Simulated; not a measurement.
# Mo6: results and run times by method

Mo6 has 6 atoms, and is taken here with a charge of −1 and with spin multiplicity 2. A run at the RPA@PBE/def2-TZVPD level (240 basis functions) needed 45 s, on 4 threads of an Arm Neoverse V2, building on an earlier run. Every run below took under five minutes.

Neighbour distances: Mo–Mo 2.16 to 3.51 Å. Single points, run with an electronic-structure code. Settings: unrestricted; no search from other starts. Each run used 4 threads of an Arm Neoverse V2.

| Method | Basis | Energy (hartree) | Correlation energy (hartree) | Wall time | Notes |
| --- | --- | --- | --- | --- | --- |
| PBE-D4 | def2-TZVPD (240 functions) | −409.53238 | – | 33 s | core potential; started from an earlier run |
| r²SCAN-D4 | def2-TZVPD (240 functions) | −409.47174 | – | 2.3 min | core potential; started from an earlier run |
| HF | STO-3G (162 functions) | −23615.61311 | – | 78 s |  |
| BHLYP-D4 | def2-TZVPD (240 functions) | −408.34696 | – | 2.5 min | core potential; started from an earlier run |
| PBE0-D4 | def2-TZVPD (240 functions) | −409.13182 | – | 2.6 min | core potential; started from an earlier run |
| MP2 | def2-TZVPD (240 functions) | −407.34635 | −2.31034 | 35 s | no frozen orbitals; core potential; started from an earlier run |
| RPA@PBE | def2-TZVPD (240 functions) | −408.43650 | −4.00973 | 45 s | no frozen orbitals; core potential; started from an earlier run |

No ratio to PBE-D4/def2-TZVPD is drawn for the higher levels, because of a start from an earlier run. The highest filled level lies above zero in at least one run, where the extra charge is then held only by the finite basis. ⟨S²⟩ of the unrestricted determinant reaches 13.20, against 0.75 for a pure spin state.

The RPA@PBE/def2-TZVPD run was launched with `dft run in.yaml --threads 4 --pin off --events-out ev --progress --plain --max-ram 4787MiB`.

Times are wall-clock times, each measured once on a host shared with other jobs, which makes it rough. The times of the program are those of a development build of December 2026. Results belong to these settings; their convergence is not shown here.
